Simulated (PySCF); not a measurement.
# How long does PBE0 take for C7H7N?

C7H7N (SMILES N#CC12CC=CC1C2) has 15 atoms, and is taken here as neutral and with spin multiplicity 1. An NMR calculation at the PBE0/pcSseg-1 level (171 basis functions) needed 36 s in PySCF, on 1 thread of an Arm Neoverse N1.

Neighbour distances: C–N 1.15 Å, C–C 1.33 to 1.53 Å, C–H 1.08 to 1.09 Å. NMR calculations, computed with PySCF 2.14.0 (with in-house routines). Settings: density fitting. Each run used 1 thread of an Arm Neoverse N1.

| Method | Basis | Mean C shielding (ppm) | Mean H shielding (ppm) | HOMO–LUMO gap (eV) | Wall time | Notes |
| --- | --- | --- | --- | --- | --- | --- |
| BHandHLYP | ANO-RCC-VDZP (147 functions) | 118.4 | 28.81 | 8.94 | 59 s |  |
| PBE0 | pcSseg-1 (171 functions) | 110.7 | 28.59 | 7.17 | 36 s | also field gradients |

No cost ratio is given, since the runs differ in settings.

Times are wall-clock times, each measured once on a shared host, where other jobs can slow it. Results belong to these settings; their convergence is not shown here.
